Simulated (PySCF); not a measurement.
# C8H11BO at 2 levels of theory: results, times and hardware

C8H11BO (SMILES COC1=CC=CC=CB1C) has 21 atoms, and is taken here as neutral and with spin multiplicity 1. An NMR calculation at the PBE0/pcSseg-1 level (225 basis functions) took 56 s in PySCF, on 1 thread of an Arm Neoverse V2. Every run below took under five minutes.

Neighbour distances: C–O 1.35 to 1.40 Å, C–C 1.38 to 1.42 Å, B–C 1.52 to 1.58 Å, C–H 1.09 to 1.10 Å. NMR calculations, computed with PySCF 2.14.0 (with in-house routines). Settings: pcSseg-1 (225 functions); density fitting. Each one ran with 1 thread of an Arm Neoverse V2.

| Method | Mean C shielding (ppm) | Mean H shielding (ppm) | HOMO–LUMO gap (eV) | Wall time | Notes |
| --- | --- | --- | --- | --- | --- |
| CAM-B3LYP | 59.6 | 26.70 | 6.88 | 69 s |  |
| PBE0 | 64.2 | 26.59 | 4.75 | 56 s | also field gradients and a triplet excitation |

No cost ratio is given, since the runs differ in settings.

Times are wall-clock times, each measured once on a host shared with other jobs, which makes it rough. Results belong to these settings; their convergence is not shown here.
